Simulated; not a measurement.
# How long does HSE06 take for B16SnN18?

The system is a supercell of composition B16SnN18. A run at the HSE06 level (35 atoms, 1×1×1 shifted k mesh) took 11 s, on 8 threads of an Intel Xeon Platinum 8375C (Ice Lake), building on an earlier run. Every run below took under a minute.

Cell: 35 atoms, edges of 7.465, 7.465 and 6.495 Å, angles of 90°, 90° and 120°, 8.96 Å³ per atom. Single points with forces, run with an electronic-structure code. Settings: a 1×1×1 shifted k mesh; no spin polarisation. Each one ran with 8 threads of an Intel Xeon Platinum 8375C (Ice Lake).

| Method | Basis | Gap (eV) | Largest force (eV/Å) | Wall time | Notes |
| --- | --- | --- | --- | --- | --- |
| LDA | PAW (an earlier set), 420 eV | 1.88 | 0.443 | 1.4 s |  |
| PBE | PAW (an earlier set), 550 eV | 1.96 | 0.023 | 1.8 s |  |
| r²SCAN | PAW (an earlier set), 500 eV | 2.31 | 0.470 | 2.7 s |  |
| HSE06 | PAW (an earlier set), 420 eV | 3.27 | 0.533 | 11 s | started from an earlier run; also populations and analysis of states |

No ratio to PBE is drawn for r²SCAN or HSE06, since the runs differ in settings. From LDA to HSE06 the gap goes from 1.88 to 3.27 eV.

The HSE06 run was launched with `dft run input.yaml --threads 8 --pin off --max-ram 18841MiB --backend cpu --events-out ev --progress --plain --runs-dir out`.

Times are wall-clock times, each measured once on a shared host, where other jobs can slow it. The times of the program are those of a development build of December 2026. Gaps lie between the cell's highest filled and lowest empty level on the k mesh. The 1×1×1 mesh is coarse, and a denser one would cost more. The results hold for the settings shown, and need not be converged.
